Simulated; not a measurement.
# NaAlH2: results and run times by method

NaAlH2 has 4 atoms, and is taken here as neutral and with spin multiplicity 1. A run at the CCSD(T)/def2-TZVPP level (102 basis functions) took 4.0 s, on 2 threads of an Arm Neoverse N1. Every run below took under ten seconds.

Neighbour distances: Na–Al 3.36 Å, Al–H 1.64 Å, Na–H 1.91 Å. Single points, computed with an electronic-structure code. Settings: def2-TZVPP (102 functions). Each one ran with 2 threads of an Arm Neoverse N1.
- PBE-D4: 1.5 s; energy −405.57707 hartree
- r²SCAN-D4: 3.4 s; energy −405.76591 hartree
- B3LYP-D4: 1.6 s; energy −405.88362 hartree
- PBE0-D4: 1.4 s; energy −405.61318 hartree, HOMO–LUMO gap 1.80 eV
- ωB97M-V: 5.5 s; energy −405.79657 hartree
- CCSD(T) (6 frozen orbitals): 4.0 s; energy −405.14313 hartree, correlation energy −0.29003 hartree

With matching settings and hardware, r²SCAN-D4 took about 2.2 times as long as PBE-D4, ωB97M-V about 3.7 times and CCSD(T) about 2.6 times.

The CCSD(T) run was launched with `dft run in.yaml --threads 2 --pin off --events-out ev --progress --plain --max-ram 4352MiB`.

Times are wall-clock times, each measured once on a shared host, where other jobs can slow it. The program was a development build of December 2026, and later builds may differ in speed. Unless noted, its times include a search for a lower state from other starts. Results belong to these settings; their convergence is not shown here.
